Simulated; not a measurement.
# How long does r²SCAN take for C2H11NSi3?

C2H11NSi3 (SMILES C=C[SiH2]N([SiH3])[SiH3]) has 17 atoms, and is taken here as neutral and with spin multiplicity 1. A run at the r²SCAN-D4/def2-SVP level (151 basis functions) took 2.2 s, on 4 threads of an Arm Neoverse V1. Every run below took under ten seconds.

Neighbour distances include: Si–N 1.74 to 1.75 Å, Si–C 1.88 Å, C–C 1.32 Å, Si–H 1.46 to 1.47 Å. Single points, run with an electronic-structure code. Each run used 4 threads of an Arm Neoverse V1.
- r²SCAN-D4 (def2-SVP, 151 functions; no search from other starts): 2.2 s; energy −1005.54956 hartree
- HF (STO-3G, 53 functions): 0.22 s; energy −991.79301 hartree

No ratio is drawn from the two times, since the runs differ in settings.

The r²SCAN-D4/def2-SVP run was launched with `dft run input.yaml --threads 4 --pin off --max-ram 7830MiB --events-out events.jsonl --progress --plain --runs-dir runs`.

Each time is the wall time of a single run on a host shared with other jobs, which makes it rough. The program was a development build of December 2026, and later builds may differ in speed. Unless noted, its times include a search for a lower state from other starts. Results belong to these settings; their convergence is not shown here.
